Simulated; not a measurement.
# How long does CCSD(T) take for CH3BClFZn?

CH3BClFZn (SMILES [F][Zn][CH2]BCl) has 8 atoms, and is taken here as neutral and with spin multiplicity 1. A run at the CCSD(T)/def2-TZVPP level (241 basis functions) took 3.4 min, on 4 threads of an Arm Neoverse V1. Every run below took under five minutes.

Neighbour distances include: Zn–F 1.75 Å, Zn–C 1.94 Å, B–Cl 1.76 Å, B–C 1.52 Å. Single points, run with an electronic-structure code. Hardware for each run: 4 threads of an Arm Neoverse V1.

| Method | Basis | Energy (hartree) | Correlation energy (hartree) | HOMO–LUMO gap (eV) | Dipole (D) | Wall time | Notes |
| --- | --- | --- | --- | --- | --- | --- | --- |
| PBE-D4 | def2-TZVPP (241 functions) | −2403.72378 | – | 4.69 | 2.44 | 2.8 s | also forces |
| r²SCAN-D4 | def2-TZVPP (241 functions) | −2404.24098 | – | 5.28 | 2.54 | 6.0 s | also forces |
| B3LYP-D4 | def2-TZVPP (241 functions) | −2404.44753 | – | 6.46 | 2.60 | 6.5 s | also forces |
| PBE0-D4 | def2-TZVPP (241 functions) | −2403.78880 | – | 6.93 | – | 4.0 s |  |
| ωB97X-V | def2-TZVPP (241 functions) | −2404.07730 | – | 11.34 | – | 8.5 s |  |
| B2PLYP | def2-TZVPP (241 functions) | −2403.84161 | – | – | – | 7.0 s | 17 frozen orbitals |
| MP2 | def2-QZVPP (431 functions) | −2402.58232 | −1.31923 | – | – | 21 s | 17 frozen orbitals |
| CCSD(T) | def2-TZVPP (241 functions) | −2402.44787 | −1.24794 | – | – | 3.4 min | 17 frozen orbitals |

At the same numerical settings on the same kind of machine, r²SCAN-D4/def2-TZVPP took about 2.2 times as long as PBE-D4/def2-TZVPP, and B3LYP-D4/def2-TZVPP about 2.4 times. No ratio to PBE-D4/def2-TZVPP is drawn for the other higher levels, since the runs differ in settings.

The CCSD(T)/def2-TZVPP run was launched with `dft run in.yaml --threads 4 --pin off --events-out ev --progress --plain --max-ram 10444MiB`.

Times are wall-clock times, each measured once on a host shared with other jobs, which makes it rough. The program was a development build of December 2026, and later builds may differ in speed. Unless noted, its times include a search for a lower state from other starts. Results belong to these settings; their convergence is not shown here.
